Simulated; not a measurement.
Timings for CH7BGaN: HF and r²SCAN

CH7BGaN (SMILES [BH3-][NH2+][CH2][Ga]) has 11 atoms, and is taken here as neutral and with spin multiplicity 1. A run at the r²SCAN-D4/def2-SVP level (109 basis functions) finished in 1.1 s, on 2 threads of an Intel Xeon 6975P-C (Granite Rapids). Every run below took under ten seconds.

Neighbour distances include: Ga–C 2.25 Å, C–N 1.49 Å, B–N 1.61 Å, N–H 1.01 to 1.02 Å. Single points, computed with an electronic-structure code. Each one ran with 2 threads of an Intel Xeon 6975P-C (Granite Rapids).

Method     Basis                     Energy (hartree)  HOMO–LUMO gap (eV)  Wall time  Notes
r²SCAN-D4  def2-SVP (109 functions)  −2046.32604       3.20                1.1 s      no search from other starts
HF         STO-3G (40 functions)     −2020.40041       –                   0.42 s

No cost ratio is given, since the runs differ in settings.

The r²SCAN-D4/def2-SVP run was launched with:
    dft run input.yaml --threads 2 --pin off --max-ram 4350MiB --events-out events.jsonl --progress --plain --runs-dir runs

Times are wall-clock times, each measured once on a shared host, where other jobs can slow it. The times of the program are those of a development build of December 2026. Unless noted, its times include a search for a lower state from other starts. The results hold for the settings shown, and need not be converged.
